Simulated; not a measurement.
# What PBE and PBE0 cost for C6H16Sn

C6H16Sn has 23 atoms, and is taken here with a charge of +1 and with spin multiplicity 2. A run at the PBE0-D4/def2-TZVP level (332 basis functions) took 7.0 s, on one NVIDIA H100 GPU and 2 threads of an AMD EPYC 7R13 (Zen 3). Every run below took under a minute.

Neighbour distances: Sn–C 2.18 Å, C–C 1.53 Å, Sn–H 1.73 Å, C–H 1.10 Å. Single points, run with an electronic-structure code. Settings: def2-TZVP (332 functions); unrestricted; no search from other starts; core potential. Each one ran with one NVIDIA H100 GPU and 2 threads of an AMD EPYC 7R13 (Zen 3).

| Method | Energy (hartree) | Wall time | Notes |
| --- | --- | --- | --- |
| PBE-D4 | −451.98832 | 6.5 s | started from an earlier run |
| PBE0-D4 | −452.03517 | 7.0 s |  |

No ratio is drawn from the two times, since the runs differ in settings.

The starting geometry is the same as above. Geometry optimisation, run with an electronic-structure code. Settings: def2-SVP (190 functions); unrestricted; no search from other starts; core potential. r²SCAN-D4 took 28 s on one NVIDIA H100 GPU and 2 threads of an AMD EPYC 7R13 (Zen 3). Result: energy −452.00042 hartree.

The PBE0-D4/def2-TZVP run was launched with `dft run in.yaml --threads 2 --pin off --events-out ev --progress --plain --max-ram 32768MiB --backend cuda --devices 0, --max-vram 18GiB`.

Each time is the wall time of a single run on a host shared with other jobs, which makes it rough. Other jobs may have used the GPU too. The times of the program are those of a development build of December 2026. Results belong to these settings; their convergence is not shown here.
